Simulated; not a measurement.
C3H5AlCl2: results and run times by method

C3H5AlCl2 (SMILES [CH3][AlH][C](Cl)=CCl) has 11 atoms, and is taken here as neutral and with spin multiplicity 1. A run at the CCSD(T)/def2-TZVPP level (289 basis functions) finished in 5.2 min, on 4 threads of an Arm Neoverse V1. Every run below took under ten minutes.

Neighbour distances include: C–Cl 1.71 to 1.73 Å, Al–C 1.95 to 1.96 Å, C–C 1.33 Å, Al–H 1.58 Å. Single points, computed with an electronic-structure code. Each one ran with 4 threads of an Arm Neoverse V1.

Method     Basis                       Energy (hartree)  Correlation energy (hartree)  HOMO–LUMO gap (eV)  Dipole (D)  Wall time  Notes
LDA        def2-TZVPP (289 functions)  −1275.09652       –                             3.59                –           1.9 s
BLYP-D4    def2-TZVPP (289 functions)  −1280.18352       –                             3.62                –           3.1 s
B97M-V     def2-TZVPP (289 functions)  −1279.93183       –                             4.06                –           12 s
r²SCAN-D4  def2-TZVPP (289 functions)  −1280.06333       –                             4.08                2.48        7.5 s      also forces
BHLYP-D4   def2-TZVPP (289 functions)  −1280.15637       –                             7.36                –           5.5 s
HSE06-D4   def2-TZVPP (289 functions)  −1279.63740       –                             4.80                –           6.0 s
PBE0-D4    def2-TZVPP (289 functions)  −1279.66626       –                             5.56                –           5.5 s
PBE-QIDH   def2-TZVPP (289 functions)  −1279.38201       –                             –                   –           8.5 s      18 frozen orbitals
MP2        def2-QZVPP (531 functions)  −1278.55127       −1.02805                      –                   –           41 s       18 frozen orbitals
RPA@PBE    def2-TZVPP (289 functions)  −1279.00080       −1.58412                      –                   –           7.5 s      18 frozen orbitals
CCSD(T)    def2-TZVPP (289 functions)  −1278.54379       −1.05832                      –                   –           5.2 min    18 frozen orbitals

On like hardware and at like settings, PBE-QIDH/def2-TZVPP took about 4.5 times as long as LDA/def2-TZVPP, RPA@PBE/def2-TZVPP about 4.0 times and CCSD(T)/def2-TZVPP about 160 times. No ratio to LDA/def2-TZVPP is drawn for r²SCAN-D4/def2-TZVPP or MP2/def2-QZVPP, since the runs differ in settings.

The CCSD(T)/def2-TZVPP run was launched with:
    dft run in.yaml --threads 4 --pin off --events-out ev --progress --plain --max-ram 10444MiB

Each time is the wall time of a single run on a host shared with other jobs, which makes it rough. The program was a development build of December 2026, and later builds may differ in speed. Unless noted, its times include a search for a lower state from other starts. The results hold for the settings shown, and need not be converged.
